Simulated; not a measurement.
# How long does CCSD(T) take for C2H8Si2?

C2H8Si2 has 12 atoms, and is taken here with a charge of +1 and with spin multiplicity 2. A run at the CCSD(T)/def2-TZVPP level (258 basis functions) finished in 18 s, on one NVIDIA H100 GPU and 2 threads of an AMD EPYC 7R13 (Zen 3). Every run below took under five minutes.

Neighbour distances: Si–C 1.86 Å, C–C 1.34 Å, Si–H 1.49 Å, C–H 1.09 Å. Single points, run with an electronic-structure code. Settings: unrestricted.

| Method | Basis | Energy (hartree) | Correlation energy (hartree) | Wall time | Hardware | Notes |
| --- | --- | --- | --- | --- | --- | --- |
| PBE-D4 | def2-TZVPP (258 functions) | −659.24686 | – | 17 s | 2 threads, AMD EPYC 7R13 (Zen 3) |  |
| r²SCAN-D4 | def2-TZVPP (258 functions) | −659.55513 | – | 28 s | 2 threads, AMD EPYC 7R13 (Zen 3) |  |
| B3LYP-D4 | def2-TZVPP (258 functions) | −659.72376 | – | 17 s | 2 threads, AMD EPYC 7R13 (Zen 3) |  |
| PBE0-D4 | def2-TZVPP (258 functions) | −659.31162 | – | 17 s | 2 threads, AMD EPYC 7R13 (Zen 3) |  |
| ωB97M-V | def2-TZVPP (258 functions) | −659.54933 | – | 60 s | 2 threads, AMD EPYC 7R13 (Zen 3) |  |
| B2PLYP | def2-TZVPP (258 functions) | −659.32810 | – | 29 s | 2 threads, AMD EPYC 7R13 (Zen 3) | 12 frozen orbitals |
| MP2 | def2-QZVPP (494 functions) | −658.53251 | −0.55210 | 9.0 s | 1 × NVIDIA H100 + 2 threads, AMD EPYC 7R13 (Zen 3) | 12 frozen orbitals |
| CCSD(T) | def2-TZVPP (258 functions) | −658.56916 | −0.61093 | 18 s | 1 × NVIDIA H100 + 2 threads, AMD EPYC 7R13 (Zen 3) | 12 frozen orbitals |

No ratio to PBE-D4/def2-TZVPP is drawn for the higher levels, because of different hardware or settings or searches for a lower state.

The CCSD(T)/def2-TZVPP run was launched with `dft run in.yaml --threads 2 --pin off --events-out ev --progress --plain --max-ram 32768MiB --backend cuda --devices 0, --max-vram 18GiB`.

Times are wall-clock times, each measured once on a shared host, where other jobs can slow it. Other jobs may have used the GPU too. The program was a development build of December 2026, and later builds may differ in speed. Unless noted, its times include a search for a lower state from other starts. Results belong to these settings; their convergence is not shown here.
